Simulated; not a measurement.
# How long does PBE0 take for Ge3S4?

Ge3S4 has 7 atoms, and is taken here as neutral and with spin multiplicity 3, which need not be its ground state. A run at the PBE0-D4/def2-TZVP level (292 basis functions) needed 10 s, on 4 threads of an AMD EPYC 9R45 (Zen 5). Every run below took under a minute.

Neighbour distances: Ge–S 2.24 to 2.31 Å. Single points, run with an electronic-structure code. Settings: def2-TZVP (292 functions); unrestricted; no search from other starts. Each one ran with 4 threads of an AMD EPYC 9R45 (Zen 5).
- PBE-D4 (started from an earlier run): 12 s; energy −7822.39762 hartree
- r²SCAN-D4 (started from an earlier run): 9.0 s; energy −7823.85754 hartree
- PBE0-D4: 10 s; energy −7822.66482 hartree

No ratio to PBE-D4 is drawn for r²SCAN-D4 or PBE0-D4, because of different settings or a start from an earlier run.

The PBE0-D4 run was launched with `dft run in.yaml --threads 4 --pin off --events-out ev --progress --plain --max-ram 4787MiB`.

Each time is the wall time of a single run on a host shared with other jobs, which makes it rough. The times of the program are those of a development build of December 2026. The results hold for the settings shown, and need not be converged.
